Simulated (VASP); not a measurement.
The cost of calculations on Li16H5F11

The system is a periodic cell of composition Li16H5F11. A run at the HSE06 level (64 atoms, 1×1×1 k mesh) finished in 14 min in VASP, with 1 MPI rank on an Intel Xeon (Emerald Rapids).

Cell: 64 atoms, space group P1, edges of 8.017 Å, angles of 90°, 8.05 Å³ per atom. Single points with forces and stress, run with VASP 6.6.1. Settings: plane waves to 520 eV with PAW (F, H, Li_sv); no spin polarisation.

Method  k mesh         Gap (eV)  Largest force (eV/Å)  Wall time  Hardware                                               Notes
PBEsol  1×1×1 shifted  5.91      0.015                 24 min     1 MPI rank, Intel Xeon Platinum 8259CL (Cascade Lake)  symmetry off
HSE06   1×1×1          7.62      0.049                 14 min     1 MPI rank, Intel Xeon (Emerald Rapids)                PRECFOCK = Fast; also fields on a grid

No ratio is drawn from the two times, since the runs differ in hardware and settings. The time of HSE06 includes a first step with PBE, which took 3.3 min.

Each step of the HSE06 run was launched with:
    mpirun -np 1 vasp_gam > vasp.out

Times are wall-clock times, each measured once on a shared host, where other jobs can slow it. Gaps are read on the k mesh, which can miss the band edges. The 1×1×1 mesh is coarse, and a denser one would cost more. Results belong to these settings; their convergence is not shown here.
